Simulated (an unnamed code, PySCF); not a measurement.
C4H7FOSe at 3 levels of theory: results, times and hardware

C4H7FOSe (SMILES COC(F)C(C)=[Se]) has 14 atoms, and is taken here as neutral and with spin multiplicity 1. A TDDFT calculation at the PBE0/def2-SVPD level (223 basis functions) finished in PySCF.

Neighbour distances include: C–Se 1.76 Å, C–F 1.38 Å, C–O 1.37 to 1.42 Å, C–C 1.48 to 1.51 Å. Single points, run with the unnamed code. Each one ran with 4 threads of an Arm Neoverse V2.

Method     Basis                     Energy (hartree)  Wall time  Notes
r²SCAN-D4  def2-SVP (151 functions)  −2732.49806       2.0 s      no search from other starts
HF         STO-3G (55 functions)     −2699.08816       0.22 s

No ratio is drawn from the two times, since the runs differ in settings.

Another geometry was used too. Neighbour distances include: C–Se 1.75 Å, C–F 1.39 Å, C–O 1.36 to 1.41 Å, C–C 1.48 to 1.50 Å. TDDFT calculation with polarisability, run with PySCF 2.14.0 (with in-house routines). Settings: def2-SVPD (223 functions); density fitting; PBE0 (6 singlets and 2 triplets). Result: lowest singlet excitation 1.96 eV, HOMO–LUMO gap 3.59 eV.

The r²SCAN-D4/def2-SVP run was launched with:
    dft run input.yaml --threads 4 --pin off --max-ram 7830MiB --events-out events.jsonl --progress --plain --runs-dir runs

Each time is the wall time of a single run on a host shared with other jobs, which makes it rough. The unnamed code was a development build of December 2026, and later builds may differ in speed. Unless noted, its times include a search for a lower state from other starts. The results hold for the settings shown, and need not be converged.
